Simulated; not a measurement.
The cost of calculations on Zn17S18

The system is a supercell of composition Zn17S18 with a charge of −1 per cell. A run at the r²SCAN level (35 atoms, 3×3×1 k mesh) needed 3.8 min, on 4 threads of an Intel Xeon Platinum 8488C (Sapphire Rapids).

Starting cell: 35 atoms, edges of 6.603, 6.603 and 18.690 Å, angles of 90°, 90° and 120°, 20.16 Å³ per atom. Relaxation of the atoms, run with an electronic-structure code. Further output: populations and field gradients. Settings: plane waves to 420 eV with PAW; a 3×3×1 k mesh; spin-polarised. PBE took 2.2 min on 4 threads of an Intel Xeon Platinum 8488C (Sapphire Rapids). Result: no gap, net moment 0.55 μB.

Cell: 35 atoms, edges of 6.603, 6.603 and 18.690 Å, angles of 90°, 90° and 120°, 20.16 Å³ per atom. Its atoms' positions may differ from those above. Single point with forces, stress, populations, fields on a grid and field gradients, run with an electronic-structure code. Settings: plane waves to 500 eV with PAW; a 3×3×1 k mesh; spin-polarised. r²SCAN took 3.8 min on 4 threads of an Intel Xeon Platinum 8488C (Sapphire Rapids). Result: no gap, largest force 0.190 eV/Å, net moment 0.56 μB.

The r²SCAN run was launched with:
    dft run input.yaml --threads 4 --pin off --max-ram 10240MiB --backend cpu --events-out ev --progress --plain --runs-dir out

Each time is the wall time of a single run on a shared host, where other jobs can slow it. The program was a development build of December 2026, and later builds may differ in speed. With spin, its times can include a search for a lower state. Results belong to these settings; their convergence is not shown here.
